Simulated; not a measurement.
# What HF and r²SCAN cost for C3H12GeN2

C3H12GeN2 (SMILES C[NH][GeH2][N](C)C) has 18 atoms, and is taken here as neutral and with spin multiplicity 1. A run at the r²SCAN-D4/def2-SVP level (162 basis functions) needed 2.3 s, on 4 threads of an Arm Neoverse V1. Every run below took under ten seconds.

Neighbour distances include: Ge–N 1.81 to 1.84 Å, C–N 1.44 to 1.45 Å, Ge–H 1.50 to 1.52 Å, N–H 1.01 Å. Single points, run with an electronic-structure code. Hardware for each run: 4 threads of an Arm Neoverse V1.

| Method | Basis | Energy (hartree) | Wall time | Notes |
| --- | --- | --- | --- | --- |
| r²SCAN-D4 | def2-SVP (162 functions) | −2307.46015 | 2.3 s | no search from other starts |
| HF | STO-3G (55 functions) | −2278.47333 | 0.26 s |  |

No cost ratio is given, since the runs differ in settings.

The r²SCAN-D4/def2-SVP run was launched with `dft run input.yaml --threads 4 --pin off --max-ram 7830MiB --events-out events.jsonl --progress --plain --runs-dir runs`.

Times are wall-clock times, each measured once on a shared host, where other jobs can slow it. The times of the program are those of a development build of December 2026. Unless noted, its times include a search for a lower state from other starts. The results hold for the settings shown, and need not be converged.
